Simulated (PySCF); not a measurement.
# C4H2F3S2 at 3 levels of theory: results, times and hardware

C4H2F3S2 (SMILES FC(F)(F)c1cs[cH+]s1) has 11 atoms, and is taken here with a charge of +1 and with spin multiplicity 1. An NMR calculation at the HSE06/6-311G** level (190 basis functions) needed 76 s in PySCF, on 1 thread of an Arm Neoverse N1.

Neighbour distances: C–S 1.68 to 1.73 Å, C–F 1.33 Å, C–C 1.35 to 1.52 Å, C–H 1.08 Å. NMR calculations, run with PySCF 2.14.0 (with in-house routines). Settings: density fitting. Each one ran with 1 thread of an Arm Neoverse N1.

| Method | Basis | Mean C shielding (ppm) | Mean H shielding (ppm) | HOMO–LUMO gap (eV) | Wall time | Notes |
| --- | --- | --- | --- | --- | --- | --- |
| HSE06 | 6-311G** (190 functions) | 30.3 | 21.89 | 5.02 | 76 s | also field gradients |
| PBE0 | pcSseg-1 (177 functions) | 25.4 | 21.56 | 5.75 | 34 s |  |
| WP04 | pcSseg-1 (177 functions) | 9.4 | 21.97 | 4.69 | 34 s |  |

No ratio to HSE06/6-311G** is drawn for PBE0/pcSseg-1 or WP04/pcSseg-1, since the runs differ in settings.

Times are wall-clock times, each measured once on a shared host, where other jobs can slow it. Results belong to these settings; their convergence is not shown here.
